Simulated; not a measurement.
# Timings for CH3AlFGe: HF and r²SCAN

CH3AlFGe has 7 atoms, and is taken here with a charge of −1 and with spin multiplicity 1. A run at the r²SCAN-D4/def2-SVPD level (129 basis functions) needed 2.6 s, on 2 threads of an AMD EPYC 7R43 (Zen 3). Every run below took under ten seconds.

Neighbour distances include: Al–Ge 2.91 Å, Ge–C 1.77 Å, Al–F 1.71 Å, Al–C 2.04 Å. Single points, run with an electronic-structure code. Hardware for each run: 2 threads of an AMD EPYC 7R43 (Zen 3).
- r²SCAN-D4 (def2-SVPD, 129 functions; no search from other starts): 2.6 s; energy −2458.73230 hartree
- HF (STO-3G, 40 functions): 0.32 s; energy −2427.76600 hartree

No ratio is drawn from the two times, since the runs differ in settings.

The r²SCAN-D4/def2-SVPD run was launched with `dft run input.yaml --threads 2 --pin off --max-ram 4350MiB --events-out events.jsonl --progress --plain --runs-dir runs`.

Times are wall-clock times, each measured once on a shared host, where other jobs can slow it. The times of the program are those of a development build of December 2026. Unless noted, its times include a search for a lower state from other starts. Results belong to these settings; their convergence is not shown here.
